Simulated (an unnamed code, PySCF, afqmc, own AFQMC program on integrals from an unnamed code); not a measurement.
How long does full CI take for GeH?

GeH has 2 atoms, and is taken here with a charge of +1 and with spin multiplicity 1. A run at the full CI/cc-pVQZ level (98 basis functions) took 28 s in the unnamed code, on 1 thread of an Intel Xeon Platinum 8259CL (Cascade Lake).

Neighbour distances: Ge–H 1.59 Å. The geometry need not be a minimum. Single points, computed with the unnamed code.

Method    Basis                       Energy (hartree)  Correlation energy (hartree)  HOMO–LUMO gap (eV)  Wall time  Hardware                                             Notes
PBE       cc-pVQZ (98 functions)      −2076.96490       –                             2.73                0.99 s     1 thread, Intel Xeon Platinum 8259CL (Cascade Lake)
r²SCAN    cc-pVQZ (98 functions)      −2077.26101       –                             –                   1.6 s      1 thread, Intel Xeon Platinum 8259CL (Cascade Lake)
HF        aug-cc-pVDZ (45 functions)  −2075.59626       –                             10.74               0.57 s     1 thread, Arm Neoverse V1                            also forces
HSE06     cc-pVQZ (98 functions)      −2077.01767       –                             –                   1.4 s      1 thread, Intel Xeon Platinum 8259CL (Cascade Lake)
PBE0      cc-pVQZ (98 functions)      −2077.01698       –                             4.84                1.1 s      1 thread, Intel Xeon Platinum 8259CL (Cascade Lake)
ωB97M-V   cc-pVQZ (98 functions)      −2077.17047       –                             9.11                3.1 s      1 thread, Intel Xeon Platinum 8259CL (Cascade Lake)
PBE-QIDH  cc-pVQZ (98 functions)      −2076.63605       –                             –                   2.4 s      1 thread, Intel Xeon Platinum 8259CL (Cascade Lake)  14 frozen orbitals
MP2       def2-SVPD (46 functions)    −2075.41919       −0.05615                      –                   0.51 s     1 thread, Arm Neoverse V1                            14 frozen orbitals; also forces
RPA@PBE   cc-pVQZ (98 functions)      −2075.81265       −0.16338                      –                   2.2 s      1 thread, Intel Xeon Platinum 8259CL (Cascade Lake)  14 frozen orbitals
CCSD(T)   cc-pVQZ (98 functions)      −2075.75820       −0.08914                      –                   9.1 s      1 thread, Intel Xeon Platinum 8259CL (Cascade Lake)  14 frozen orbitals
CCSD(T)   def2-QZVPP (119 functions)  −2075.75777       −0.08909                      –                   3.6 s      1 × NVIDIA H100 + 2 threads, AMD EPYC 7R13 (Zen 3)   14 frozen orbitals
BCCD(T)   cc-pVQZ (98 functions)      −2075.75820       −0.08914                      –                   7.5 s      1 thread, Intel Xeon Platinum 8259CL (Cascade Lake)  14 frozen orbitals
CCSDT(Q)  cc-pVQZ (98 functions)      −2075.75853       −0.08947                      –                   16 s       1 thread, Intel Xeon Platinum 8259CL (Cascade Lake)  14 frozen orbitals
CCSDTQ    6-31G (31 functions)        −2075.33748       −0.05126                      –                   4.8 s      1 thread, Intel Xeon Platinum 8259CL (Cascade Lake)  14 frozen orbitals; unrestricted
full CI   cc-pVQZ (98 functions)      −2075.75854       –                             –                   28 s       1 thread, Intel Xeon Platinum 8259CL (Cascade Lake)  14 frozen orbitals

With matching settings and hardware, PBE-QIDH/cc-pVQZ took about 1.5 times as long as r²SCAN/cc-pVQZ, RPA@PBE/cc-pVQZ about 1.4 times and full CI/cc-pVQZ about 18 times. No ratio to r²SCAN/cc-pVQZ is drawn for some of the others, because of different hardware or settings or possibly different loads on the hosts. CCSDT(Q)/cc-pVQZ lies 0.33 millihartree below CCSD(T)/cc-pVQZ. A busy host probably lengthened the run of BCCD(T)/cc-pVQZ.

The geometry is the same as above. Single points, computed with afqmc (an in-house AFQMC program). Settings: 4 correlated electrons; integrals made beforehand.

Method    Basis                   Energy (hartree)  Hardware                                            Notes
AFQMC/HF  cc-pVTZ (57 functions)  −2075.75219       1 thread, Arm Neoverse V1                           phaseless, with the HF trial state; statistical error 0.98 millihartree
AFQMC/HF  cc-pVQZ (98 functions)  −2075.75804       1 × NVIDIA H100 + 2 threads, AMD EPYC 7R13 (Zen 3)  phaseless, with the HF trial state; statistical error 0.57 millihartree

Neighbour distances: Ge–H 1.59 Å. Single points, computed with PySCF 2.14.0. Settings: def2-TZVPP (62 functions); density fitting. Each run used 1 thread of an AMD EPYC (Zen 3).

Method     Energy (hartree)  HOMO–LUMO gap (eV)  Notes
PBE-D4     −2076.92359       2.73
r²SCAN-D4  −2077.21903       3.22
B3LYP-D4   −2077.29220       4.34
PBE-QIDH   −2076.59196       –                   14 frozen orbitals

Another geometry was used too. No bond of normal length joins Ge and H, which come within 1.91 Å. The geometry need not be a minimum. Single points, run with the unnamed code. Each run used 1 thread of an Arm Neoverse V1.

Method         Basis                   Energy (hartree)  HOMO–LUMO gap (eV)  Wall time  Notes
PBE            cc-pVQZ (98 functions)  −2076.94906       2.19                0.87 s
MRCISD+Q(2,4)  STO-3G (19 functions)   −2052.07403       –                   0.30 s     frozen core

No cost ratio is given, since the runs differ in settings.

The full CI/cc-pVQZ run was launched with:
    dft run in.yaml --threads 1 --pin off --events-out ev --progress --plain --max-ram 2393MiB

Each time is the wall time of a single run on a shared host, where other jobs can slow it. Other jobs may have used the GPU too. The unnamed code was a development build of December 2026, and later builds may differ in speed. Unless noted, its times include a search for a lower state from other starts. The results hold for the settings shown, and need not be converged.
